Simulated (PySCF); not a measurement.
# How long does PBE0 take for C4H8F2O2?

C4H8F2O2 (SMILES CCOC(F)(F)OC) has 16 atoms, and is taken here as neutral and with spin multiplicity 1. An NMR calculation at the PBE0/pcSseg-1 level (176 basis functions) needed 19 s in PySCF, on 1 thread of an Arm Neoverse V2. Every run below took under a minute.

Neighbour distances: C–F 1.34 to 1.37 Å, C–O 1.34 to 1.43 Å, C–C 1.51 Å, C–H 1.10 Å. NMR calculations, run with PySCF 2.14.0 (with in-house routines). Settings: pcSseg-1 (176 functions); density fitting. Hardware for each run: 1 thread of an Arm Neoverse V2.
- B97-2: 18 s; mean C shielding 118.7 ppm, mean H shielding 28.61 ppm, HOMO–LUMO gap 10.02 eV
- PBE0 (continuum solvent, methanol): 19 s; mean C shielding 118.9 ppm, mean H shielding 28.37 ppm, HOMO–LUMO gap 10.58 eV

No cost ratio is given, since the runs differ in settings.

Each time is the wall time of a single run on a shared host, where other jobs can slow it. The results hold for the settings shown, and need not be converged.
